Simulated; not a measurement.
# How long does CCSD(T) take for Be2Br2?

Be2Br2 has 4 atoms, and is taken here with a charge of +1 and with spin multiplicity 2. A run at the CCSD(T)/def2-TZVPP level (134 basis functions) needed 1.8 min, on 4 threads of an Intel Xeon at 2.5 GHz, building on an earlier run. Every run below took under five minutes.

Neighbour distances: Be–Br 1.90 Å. No bond of normal length joins BeBr and BeBr, which come within 2.52 Å. Single points, run with an electronic-structure code. Settings: unrestricted; no search from other starts; started from an earlier run. Hardware for each run: 4 threads of an Intel Xeon at 2.5 GHz.

| Method | Basis | Energy (hartree) | Correlation energy (hartree) | Wall time | Notes |
| --- | --- | --- | --- | --- | --- |
| BLYP-D4 | def2-TZVP (134 functions) | −5177.61725 | – | 3.8 s |  |
| PBE-D4 | def2-TZVP (134 functions) | −5176.73173 | – | 4.6 s | also forces |
| r²SCAN-D4 | def2-TZVP (134 functions) | −5177.52119 | – | 8.0 s |  |
| CAM-B3LYP-D4 | def2-TZVP (134 functions) | −5177.78582 | – | 7.5 s |  |
| PBE0-D4 | def2-TZVP (134 functions) | −5176.92050 | – | 7.5 s |  |
| CCSD(T) | def2-TZVPP (134 functions) | −5174.60569 | −0.68482 | 1.8 min | 18 frozen orbitals |

No ratio to PBE-D4/def2-TZVP is drawn for the higher levels, since the runs differ in settings.

The CCSD(T)/def2-TZVPP run was launched with `dft run in.yaml --threads 4 --pin off --events-out ev --progress --plain --max-ram 3916MiB`.

Each time is the wall time of a single run on a host shared with other jobs, which makes it rough. The program was a development build of December 2026, and later builds may differ in speed. The results hold for the settings shown, and need not be converged.
